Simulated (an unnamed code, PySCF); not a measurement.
# What r²SCAN and CCSD(T) cost for C7H6FN

C7H6FN (SMILES C=Cc1cncc(F)c1) has 15 atoms, and is taken here as neutral and with spin multiplicity 1. A run at the CCSD(T)/def2-SVP level (156 basis functions) finished in 67 s in the unnamed code, on 4 threads of an Arm Neoverse V1.

Neighbour distances: C–F 1.34 Å, C–N 1.33 Å, C–C 1.34 to 1.47 Å, C–H 1.09 to 1.10 Å. Single points, computed with the unnamed code. Each one ran with 4 threads of an Arm Neoverse V1.

| Method | Basis | Energy (hartree) | Correlation energy (hartree) | Wall time | Notes |
| --- | --- | --- | --- | --- | --- |
| MP2 | def2-TZVPP (363 functions) | −424.12365 | −1.53898 | 20 s | 9 frozen orbitals |
| CCSD(T) | def2-SVP (156 functions) | −423.44860 | −1.34573 | 67 s | 9 frozen orbitals |

No cost ratio is given, since the runs differ in settings.

Another geometry was used too. Neighbour distances: C–F 1.35 Å, C–N 1.32 Å, C–C 1.33 to 1.46 Å, C–H 1.08 Å. Single point, computed with PySCF 2.14.0 (with in-house routines). Settings: def2-SVP (156 functions); density fitting; continuum solvent, dichloromethane. B3LYP result: energy −424.61066 hartree, HOMO–LUMO gap 5.10 eV, dipole 2.68 D.

Neighbour distances: C–F 1.35 Å, C–N 1.32 Å, C–C 1.33 to 1.46 Å, C–H 1.08 Å. Single point, run with the unnamed code. Settings: def2-SVP (156 functions); no search from other starts. r²SCAN-D4 took 6.3 s on 2 threads of an AMD EPYC (Zen 3). Result: energy −424.37303 hartree, HOMO–LUMO gap 3.93 eV.

The CCSD(T)/def2-SVP run was launched with `dft run input.yaml --threads 4 --pin off --max-ram 7830MiB --events-out events.jsonl --progress --plain --runs-dir runs`.

Times are wall-clock times, each measured once on a shared host, where other jobs can slow it. The unnamed code was a development build of December 2026, and later builds may differ in speed. Unless noted, its times include a search for a lower state from other starts. Results belong to these settings; their convergence is not shown here.
